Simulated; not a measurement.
# C4H6BFGe: results and run times by method

C4H6BFGe (SMILES FC1=[C]([GeH3])BC=C1) has 13 atoms, and is taken here as neutral and with spin multiplicity 1. A run at the r²SCAN-D4/def2-SVP level (146 basis functions) finished in 4.8 s, on 2 threads of an Arm Neoverse V1. Every run below took under ten seconds.

Neighbour distances include: Ge–C 1.94 Å, C–F 1.34 Å, C–C 1.34 to 1.48 Å, B–C 1.57 to 1.59 Å. Single points, run with an electronic-structure code. Each run used 2 threads of an Arm Neoverse V1.

| Method | Basis | Energy (hartree) | HOMO–LUMO gap (eV) | Wall time | Notes |
| --- | --- | --- | --- | --- | --- |
| r²SCAN-D4 | def2-SVP (146 functions) | −2357.02824 | 1.99 | 4.8 s | no search from other starts |
| HF | STO-3G (54 functions) | −2327.23749 | – | 0.49 s |  |

No ratio is drawn from the two times, since the runs differ in settings.

The r²SCAN-D4/def2-SVP run was launched with `dft run input.yaml --threads 2 --pin off --max-ram 5220MiB --events-out events.jsonl --progress --plain --runs-dir runs`.

Times are wall-clock times, each measured once on a shared host, where other jobs can slow it. The times of the program are those of a development build of December 2026. Unless noted, its times include a search for a lower state from other starts. Results belong to these settings; their convergence is not shown here.
